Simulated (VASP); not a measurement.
# YIrO3: results and run times by method

The system is a crystal of composition YIrO3. A run at the r²SCAN level (5 atoms, 5×5×5 k mesh) needed 2.3 min in VASP, with 1 MPI rank on an Intel Xeon.

Cell: 5 atoms, space group Pm-3m, edges of 4.051 Å, angles of 90°, 13.30 Å³ per atom. Single points with populations, run with VASP 6.6.1. Settings: a 5×5×5 k mesh; spin-polarised. Each run used 1 MPI rank on an Intel Xeon.
- PBEsol (plane waves to 600 eV with PAW (Ir, O, Y_sv); also fields on a grid): 39 s; no gap, pressure −16.2 GPa
- r²SCAN (plane waves to 660 eV with PAW (Ir, O, Y_sv)): 2.3 min; gap 0.10 eV, pressure −13.4 GPa

No ratio is drawn from the two times, since the runs differ in settings. The time of r²SCAN includes a first step with PBE, which took 43 s.

Each step of the r²SCAN run was launched with `mpirun -np 1 vasp_std > vasp.out`.

Each time is the wall time of a single run on a shared host, where other jobs can slow it. Gaps are read on the k mesh, which can miss the band edges. The results hold for the settings shown, and need not be converged.
